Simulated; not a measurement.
# The cost of calculations on Si3NH8Cl

Si3NH8Cl has 13 atoms, and is taken here with a charge of +1 and with spin multiplicity 2. A run at the PBE0-DH/ANO-RCC-VTZP level (278 basis functions) needed 6.1 min, on 4 threads of an Intel Xeon Platinum 8488C (Sapphire Rapids). Every run below took under ten minutes.

Neighbour distances: Si–Cl 2.09 Å, Si–N 1.73 to 1.77 Å, Si–H 1.48 to 1.49 Å. Single point, run with an electronic-structure code. Settings: def2-SVPD (183 functions); unrestricted. PBE0 took 20 s on 2 threads of an Intel Xeon Platinum 8259CL (Cascade Lake). Result: energy −1386.95191 hartree.

Another geometry was used too. Neighbour distances: Si–Cl 1.97 Å, Si–N 1.69 to 1.75 Å, Si–H 1.44 to 1.56 Å. The geometry need not be a minimum. Single point with forces, run with an electronic-structure code. Settings: ANO-RCC-VTZP (278 functions); unrestricted. PBE0-DH (21 frozen orbitals) took 6.1 min on 4 threads of an Intel Xeon Platinum 8488C (Sapphire Rapids). Result: energy −1390.67015 hartree.

The PBE0-DH/ANO-RCC-VTZP run was launched with `dft run in.yaml --threads 4 --pin off --events-out ev --progress --plain --max-ram 10444MiB`.

Times are wall-clock times, each measured once on a host shared with other jobs, which makes it rough. The program was a development build of December 2026, and later builds may differ in speed. Unless noted, its times include a search for a lower state from other starts. Results belong to these settings; their convergence is not shown here.
